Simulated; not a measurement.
# C6H20CoN4 at 3 levels of theory: results, times and hardware

C6H20CoN4 has 31 atoms, and is taken here with a charge of +3 and with spin multiplicity 3, which need not be its ground state. A run at the PBE0-D4/def2-TZVP level (475 basis functions) finished in 20 s, on one NVIDIA H100 GPU and 2 threads of an AMD EPYC 7R13 (Zen 3). Every run below took under a minute.

Neighbour distances include: Co–N 2.05 Å, C–N 1.50 Å, C–C 1.53 Å, N–H 1.03 to 1.04 Å. Single points, run with an electronic-structure code. Settings: def2-TZVP (475 functions); unrestricted; no search from other starts; density fitting. Each run used one NVIDIA H100 GPU and 2 threads of an AMD EPYC 7R13 (Zen 3).
- PBE-D4 (started from an earlier run): 18 s; energy −1840.80067 hartree
- r²SCAN-D4 (started from an earlier run): 20 s; energy −1841.32714 hartree
- PBE0-D4: 20 s; energy −1840.82759 hartree

No ratio to PBE-D4 is drawn for r²SCAN-D4 or PBE0-D4, because of different settings or a start from an earlier run. ⟨S²⟩ of the unrestricted determinant reaches 2.52, against 2.00 for a pure spin state.

The PBE0-D4 run was launched with `dft run in.yaml --threads 2 --pin off --events-out ev --progress --plain --max-ram 32768MiB --backend cuda --devices 0, --max-vram 18GiB`.

Each time is the wall time of a single run on a shared host, where other jobs can slow it. Other jobs may have used the GPU too. The program was a development build of December 2026, and later builds may differ in speed. The results hold for the settings shown, and need not be converged.
